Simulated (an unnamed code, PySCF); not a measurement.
C4H6S at 2 levels of theory: results, times and hardware

C4H6S has 11 atoms, and is taken here with a charge of −1 and with spin multiplicity 2. A run at the PBE0/def2-TZVPD level (248 basis functions) took 13 s in the unnamed code, on 2 threads of an Intel Xeon 6975P-C (Granite Rapids).

Neighbour distances: C–S 1.77 to 1.85 Å, C–C 1.34 to 1.54 Å, C–H 1.09 to 1.11 Å. Single point, run with the unnamed code. Settings: def2-TZVPD (248 functions); unrestricted; no search from other starts. PBE0 took 13 s on 2 threads of an Intel Xeon 6975P-C (Granite Rapids). Result: energy −553.90592 hartree.

Another geometry was used too. Neighbour distances: C–S 1.76 to 1.83 Å, C–C 1.34 to 1.53 Å, C–H 1.09 to 1.11 Å. Single point, computed with PySCF 2.14.0 (with in-house routines). Settings: ma-def2-TZVP (217 functions); unrestricted; density fitting; ωB97X-D3(BJ). Result: energy −554.33471 hartree.

The highest filled level lies above zero in at least one run, where the extra charge is then held only by the finite basis.

The PBE0/def2-TZVPD run was launched with:
    dft run input.yaml --threads 2 --pin off --max-ram 5220MiB --events-out events.jsonl --progress --plain --runs-dir runs

Each time is the wall time of a single run on a host shared with other jobs, which makes it rough. The unnamed code was a development build of December 2026, and later builds may differ in speed. The results hold for the settings shown, and need not be converged.
